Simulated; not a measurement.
# C5H9NS at 3 levels of theory: results, times and hardware

C5H9NS (SMILES C=C(C)CC(N)=S) has 16 atoms, and is taken here as neutral and with spin multiplicity 1. A run at the CCSD(T)/def2-SVP level (147 basis functions) finished in 28 s, on 4 threads of an Arm Neoverse V2.

Neighbour distances include: C–S 1.65 Å, C–N 1.34 Å, C–C 1.34 to 1.52 Å, N–H 1.01 Å. Single points, computed with an electronic-structure code. Hardware for each run: 4 threads of an Arm Neoverse V2.
- MP2 (def2-TZVPP, 354 functions; 11 frozen orbitals): 9.0 s; energy −647.86373 hartree, correlation energy −1.21138 hartree
- CCSD(T) (def2-SVP, 147 functions; 11 frozen orbitals): 28 s; energy −647.32435 hartree, correlation energy −1.08720 hartree

No cost ratio is given, since the runs differ in settings.

Another geometry was used too. Neighbour distances include: C–S 1.64 Å, C–N 1.34 Å, C–C 1.32 to 1.51 Å, N–H 1.01 Å. Single point, run with an electronic-structure code. Settings: def2-SVP (147 functions); no search from other starts. r²SCAN-D4 took 1.8 s on 4 threads of an Arm Neoverse V2. Result: energy −648.39857 hartree.

The CCSD(T)/def2-SVP run was launched with `dft run input.yaml --threads 4 --pin off --max-ram 7830MiB --events-out events.jsonl --progress --plain --runs-dir runs`.

Each time is the wall time of a single run on a host shared with other jobs, which makes it rough. The program was a development build of December 2026, and later builds may differ in speed. Unless noted, its times include a search for a lower state from other starts. Results belong to these settings; their convergence is not shown here.
